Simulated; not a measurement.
# AsH3O at 13 levels of theory: results, times and hardware

AsH3O has 5 atoms, and is taken here as neutral and with spin multiplicity 3, which need not be its ground state. A run at the CCSDT(Q)/cc-pVDZ level (56 basis functions) needed 2.6 min, on 1 thread of an AMD EPYC. Every run below took under five minutes.

Neighbour distances: As–O 1.80 Å, As–H 1.53 Å, O–H 0.96 Å. Single points, computed with an electronic-structure code. Settings: cc-pVDZ (56 functions); unrestricted. Each one ran with 1 thread of an AMD EPYC.

| Method | Energy (hartree) | Correlation energy (hartree) | Wall time | Notes |
| --- | --- | --- | --- | --- |
| LDA | −2308.82718 | – | 8.5 s |  |
| PBE | −2312.26823 | – | 18 s |  |
| B97M-V | −2312.24609 | – | 52 s |  |
| r²SCAN | −2312.63812 | – | 36 s |  |
| HF | −2310.59631 | – | 5.5 s |  |
| B3LYP | −2312.72608 | – | 7.0 s |  |
| PBE0 | −2312.33184 | – | 7.0 s |  |
| ωB97M-V | −2312.52025 | – | 23 s |  |
| B2PLYP | −2312.18892 | – | 8.5 s | 15 frozen orbitals |
| MP2 | −2310.89142 | −0.29510 | 9.5 s | 15 frozen orbitals |
| RPA@PBE | −2311.06379 | −0.50407 | 31 s | 15 frozen orbitals |
| CCSD(T) | −2310.92514 | −0.32883 | 26 s | 15 frozen orbitals |
| CCSDT(Q) | −2310.92712 | −0.33080 | 2.6 min | 15 frozen orbitals |

No ratio to PBE is drawn for the higher levels, because of different settings or searches for a lower state. CCSDT(Q) lies 1.98 millihartree below CCSD(T).

The CCSDT(Q) run was launched with `dft run in.yaml --threads 1 --pin off --events-out ev --progress --plain --max-ram 2393MiB`.

Times are wall-clock times, each measured once on a shared host, where other jobs can slow it. The program was a development build of December 2026, and later builds may differ in speed. Unless noted, its times include a search for a lower state from other starts. Results belong to these settings; their convergence is not shown here.
